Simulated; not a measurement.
# What PBE0 and B2GP-PLYP cost for ZnSi2NH7O

ZnSi2NH7O has 12 atoms, and is taken here with a charge of +1 and with spin multiplicity 2. A run at the B2GP-PLYP/cc-pVTZ level (294 basis functions) finished in 75 s, on 4 threads of an AMD EPYC 9R45 (Zen 5). Every run below took under five minutes.

Neighbour distances include: Zn–O 1.77 Å, Zn–N 1.83 Å, Si–N 1.74 Å, Si–H 1.50 Å. Single point, run with an electronic-structure code. Settings: def2-SVPD (181 functions); unrestricted. PBE0 took 27 s on 2 threads of an Arm Neoverse V1. Result: energy −2491.12999 hartree.

Another geometry was used too. Neighbour distances include: Zn–O 1.68 Å, Zn–N 1.78 Å, Si–N 1.80 to 1.81 Å, Si–H 1.31 to 1.60 Å. The geometry need not be a minimum. Single point with forces, computed with an electronic-structure code. Settings: cc-pVTZ (294 functions); unrestricted. B2GP-PLYP (17 frozen orbitals) took 75 s on 4 threads of an AMD EPYC 9R45 (Zen 5). Result: energy −2491.68208 hartree.

The B2GP-PLYP/cc-pVTZ run was launched with `dft run in.yaml --threads 4 --pin off --events-out ev --progress --plain --max-ram 11315MiB`.

Each time is the wall time of a single run on a shared host, where other jobs can slow it. The times of the program are those of a development build of December 2026. Unless noted, its times include a search for a lower state from other starts. Results belong to these settings; their convergence is not shown here.
